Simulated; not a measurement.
# The cost of calculations on GaAl35N35

The system is a supercell of composition GaAl35N35 with a charge of +3 per cell. A run at the HSE06 level (71 atoms, 1×1×1 shifted k mesh) needed 2.7 min, on 8 threads of an Intel Xeon at 2.5 GHz (Skylake/Cascade Lake).

Cell: 71 atoms, edges of 9.389, 9.389 and 10.035 Å, angles of 90°, 90° and 120°, 10.79 Å³ per atom. Single points with forces, run with an electronic-structure code. Settings: a 1×1×1 shifted k mesh; no spin polarisation. Each run used 8 threads of an Intel Xeon at 2.5 GHz (Skylake/Cascade Lake).

| Method | Basis | Gap (eV) | Largest force (eV/Å) | Wall time |
| --- | --- | --- | --- | --- |
| r²SCAN | PAW (an earlier set), 500 eV | 2.31 | 0.201 | 28 s |
| HSE06 | PAW (an earlier set), 420 eV | 3.03 | 0.326 | 2.7 min |

No ratio is drawn from the two times, since the runs differ in settings.

The HSE06 run was launched with `dft run input.yaml --threads 8 --pin off --max-ram 19783MiB --backend cpu --events-out ev --progress --plain --runs-dir out`.

Times are wall-clock times, each measured once on a shared host, where other jobs can slow it. The times of the program are those of a development build of December 2026. Gaps lie between the cell's highest filled and lowest empty level on the k mesh. The 1×1×1 mesh is coarse, and a denser one would cost more. Results belong to these settings; their convergence is not shown here.
